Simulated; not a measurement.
# How long does CCSD(T) take for C7H6O5SW?

C7H6O5SW (SMILES C[S+](C)[W-6]([C]#[O+])([C]#[O+])([C]#[O+])([C]#[O+])[C]#[O+]) has 20 atoms, and is taken here as neutral and with spin multiplicity 1. A run at the CCSD(T)/def2-TZVPP level (554 basis functions) needed 89 s, on one NVIDIA H100 GPU and 10 threads of an AMD EPYC 7R13 (Zen 3). Every run below took under five minutes.

Neighbour distances include: W–S 2.56 Å, W–C 2.00 to 2.05 Å, C–S 1.80 Å, C–O 1.14 to 1.15 Å. Single points, computed with an electronic-structure code. Settings: core potential. Each one ran with one NVIDIA H100 GPU and 10 threads of an AMD EPYC 7R13 (Zen 3).

| Method | Basis | Energy (hartree) | Correlation energy (hartree) | HOMO–LUMO gap (eV) | Dipole (D) | Wall time | Notes |
| --- | --- | --- | --- | --- | --- | --- | --- |
| LDA | def2-TZVPP (554 functions) | −1105.62359 | – | 2.77 | – | 2.6 s |  |
| revPBE-D4 | def2-TZVPP (554 functions) | −1112.11172 | – | 2.84 | – | 2.6 s |  |
| B97M-V | def2-TZVPP (554 functions) | −1112.00356 | – | 3.02 | – | 3.3 s |  |
| r²SCAN-D4 | def2-TZVPP (554 functions) | −1111.90528 | – | 3.05 | 5.77 | 3.0 s | also forces |
| HSE06-D4 | def2-TZVPP (554 functions) | −1111.31622 | – | 3.70 | – | 2.5 s |  |
| PBE0-D4 | def2-TZVPP (554 functions) | −1111.35437 | – | 4.43 | – | 2.2 s |  |
| r²SCAN0-D4 | def2-TZVPP (554 functions) | −1111.71790 | – | 4.61 | – | 2.6 s |  |
| PBE-QIDH | def2-TZVPP (554 functions) | −1111.06296 | – | – | – | 3.8 s | 17 frozen orbitals |
| MP2 | def2-QZVPP (1015 functions) | −1110.45288 | −3.21630 | – | – | 8.0 s | 17 frozen orbitals |
| RPA@PBE | def2-TZVPP (554 functions) | −1111.42763 | −4.41635 | – | – | 4.7 s | 17 frozen orbitals |
| CCSD(T) | def2-TZVPP (554 functions) | −1110.27464 | −3.07743 | – | – | 89 s | 17 frozen orbitals |

No ratio to LDA/def2-TZVPP is drawn for the higher levels, because of different settings or a GPU on a shared host.

The CCSD(T)/def2-TZVPP run was launched with `dft run in.yaml --threads 10 --pin off --events-out ev --progress --plain --max-ram 110592MiB --backend cuda --devices 0, --max-vram 75GiB`.

Times are wall-clock times, each measured once on a host shared with other jobs, which makes it rough. The program was a development build of December 2026, and later builds may differ in speed. Unless noted, its times include a search for a lower state from other starts. The results hold for the settings shown, and need not be converged.
